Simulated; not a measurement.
# AlNH6: results and run times by method

AlNH6 has 8 atoms, and is taken here as neutral and with spin multiplicity 1. A run at the CCSD(T)/def2-TZVPP level (157 basis functions) needed 10 s, on 2 threads of an Arm Neoverse V1. Every run below took under a minute.

Neighbour distances: Al–N 1.77 Å, Al–H 1.58 Å, N–H 1.01 Å, H–H 0.75 Å. No bond of normal length joins AlNH4 and H2, which come within 2.61 Å. Single points, computed with an electronic-structure code. Each one ran with 2 threads of an Arm Neoverse V1.

| Method | Basis | Energy (hartree) | Correlation energy (hartree) | HOMO–LUMO gap (eV) | Wall time | Notes |
| --- | --- | --- | --- | --- | --- | --- |
| BLYP-D4 | def2-TZVPP (157 functions) | −300.79781 | – | – | 1.1 s |  |
| PBE-D4 | def2-TZVPP (157 functions) | −300.59645 | – | – | 1.1 s |  |
| B97M-V | def2-TZVPP (157 functions) | −300.75210 | – | – | 6.0 s |  |
| r²SCAN-D4 | def2-TZVPP (157 functions) | −300.75181 | – | – | 2.3 s |  |
| HF | STO-3G (20 functions) | −296.20055 | – | – | 0.10 s |  |
| B3LYP-D4 | def2-TZVPP (157 functions) | −300.85674 | – | – | 1.4 s |  |
| PBE0-D4 | def2-TZVPP (157 functions) | −300.62797 | – | 7.23 | 1.4 s |  |
| ωB97M-V | def2-TZVPP (157 functions) | −300.75497 | – | – | 4.8 s |  |
| PBE-QIDH | def2-TZVPP (157 functions) | −300.53311 | – | – | 2.2 s | 6 frozen orbitals |
| MP2 | def2-QZVPP (307 functions) | −300.26066 | −0.36312 | – | 7.0 s | 6 frozen orbitals |
| RPA@PBE | def2-TZVPP (157 functions) | −300.47595 | −0.61579 | – | 2.9 s | 6 frozen orbitals |
| CCSD(T) | def2-TZVPP (157 functions) | −300.26851 | −0.38217 | – | 10 s | 6 frozen orbitals |

At the same numerical settings on the same kind of machine, PBE-QIDH/def2-TZVPP took about 2.1 times as long as PBE-D4/def2-TZVPP, RPA@PBE/def2-TZVPP about 2.8 times and CCSD(T)/def2-TZVPP about 9.5 times. No ratio to PBE-D4/def2-TZVPP is drawn for MP2/def2-QZVPP, since the runs differ in settings.

The CCSD(T)/def2-TZVPP run was launched with `dft run in.yaml --threads 2 --pin off --events-out ev --progress --plain --max-ram 4352MiB`.

Times are wall-clock times, each measured once on a host shared with other jobs, which makes it rough. The program was a development build of December 2026, and later builds may differ in speed. Unless noted, its times include a search for a lower state from other starts. Results belong to these settings; their convergence is not shown here.
